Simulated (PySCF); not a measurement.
# Timings for C2H2MgN2: M06-2X, B3LYP and more

C2H2MgN2 has 7 atoms, and is taken here with a charge of +2 and with spin multiplicity 1. A run at the B3LYP-D3(BJ)/def2-SV(P) level (78 basis functions) took 4.8 s in PySCF, on 1 thread of an Intel Xeon at 2.5 GHz. Every run below took under a minute.

Neighbour distances include: Mg–N 1.96 Å, C–N 1.16 to 1.26 Å, C–C 1.46 Å, N–H 1.03 Å. Single points, computed with PySCF 2.14.0 (with in-house routines). Settings: density fitting. Hardware for each run: 1 thread of an Intel Xeon at 2.5 GHz.

| Method | Basis | Energy (hartree) | HOMO–LUMO gap (eV) | Wall time |
| --- | --- | --- | --- | --- |
| B3LYP-D3(BJ) | def2-SV(P) (78 functions) | −386.06224 | 1.61 | 4.8 s |
| M06-2X | pcseg-2 (167 functions) | −386.24081 | 4.31 | 27 s |
| ωB97X-D3(BJ) | def2-TZVP (168 functions) | −386.40616 | 6.96 | 14 s |

No ratio to B3LYP-D3(BJ)/def2-SV(P) is drawn for M06-2X/pcseg-2 or ωB97X-D3(BJ)/def2-TZVP, since the runs differ in settings.

Each time is the wall time of a single run on a shared host, where other jobs can slow it. Results belong to these settings; their convergence is not shown here.
